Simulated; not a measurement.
# How long does full CI take for Li2H2?

Li2H2 has 4 atoms, and is taken here as neutral and with spin multiplicity 3, which need not be its ground state. A run at the full CI/STO-3G level (12 basis functions) finished in 0.58 s, on 1 thread of an AMD EPYC 9R45 (Zen 5).

Neighbour distances: Li–Li 2.20 Å, Li–H 1.68 to 1.69 Å. Single points, run with an electronic-structure code. Settings: STO-3G (12 functions); unrestricted. Hardware for each run: 1 thread of an AMD EPYC 9R45 (Zen 5).

| Method | Energy (hartree) | Correlation energy (hartree) | Wall time | Notes |
| --- | --- | --- | --- | --- |
| BLYP | −15.80823 | – | 3.6 s |  |
| PBE | −15.76734 | – | 4.2 s |  |
| r²SCAN | −15.80418 | – | 4.2 s |  |
| HF | −15.62577 | – | 0.10 s |  |
| B3LYP | −15.83522 | – | 2.6 s |  |
| HSE06 | −15.76988 | – | 3.9 s |  |
| ωB97M-V | −15.77982 | – | 17 s |  |
| B2PLYP | −15.76121 | – | 3.9 s | no frozen orbitals |
| MP2 | −15.64506 | −0.01929 | 0.12 s | no frozen orbitals |
| RPA@PBE | −15.71645 | −0.10206 | 6.9 s | no frozen orbitals |
| BCCD(T) | −15.66506 | −0.03929 | 0.20 s | no frozen orbitals |
| full CI | −15.66632 | – | 0.58 s | no frozen orbitals |

No ratio to PBE is drawn for the higher levels, because of different settings or searches for a lower state. MP2 gives 49 % of the correlation energy of BCCD(T).

The full CI run was launched with `dft run job.yaml --threads 1 --pin off --max-ram 2610MiB --events-out events.jsonl --progress --plain --runs-dir runs`.

Each time is the wall time of a single run on a host shared with other jobs, which makes it rough. The program was a development build of December 2026, and later builds may differ in speed. Unless noted, its times include a search for a lower state from other starts. The results hold for the settings shown, and need not be converged.
